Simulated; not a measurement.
# How long does r²SCAN take for GaOClF?

GaOClF has 4 atoms, and is taken here with a charge of +1 and with spin multiplicity 1. A run at the r²SCAN+rVV10/def2-mTZVPP level (111 basis functions) needed 30 s, on 2 threads of an AMD EPYC 7R13 (Zen 3). Every run below took under a minute.

Neighbour distances: Ga–Cl 2.10 Å, Ga–F 1.73 Å, Ga–O 1.79 Å. Single point with forces, computed with an electronic-structure code. Settings: STO-3G (37 functions). HF took 1.3 s on 2 threads of an AMD EPYC 7R13 (Zen 3). Result: energy −2527.02822 hartree.

Another geometry was used too. Neighbour distances: Ga–Cl 2.35 Å, Ga–F 1.94 Å, Ga–O 2.01 Å. The geometry need not be a minimum. Single point, computed with an electronic-structure code. Settings: def2-mTZVPP (111 functions). r²SCAN+rVV10 took 30 s on 2 threads of an AMD EPYC 7R13 (Zen 3). Result: energy −2559.49455 hartree.

The r²SCAN+rVV10/def2-mTZVPP run was launched with `dft run in.yaml --threads 2 --pin off --events-out ev --progress --plain --max-ram 32768MiB --backend cpu`.

Times are wall-clock times, each measured once on a host shared with other jobs, which makes it rough. The times of the program are those of a development build of December 2026. Unless noted, its times include a search for a lower state from other starts. Results belong to these settings; their convergence is not shown here.
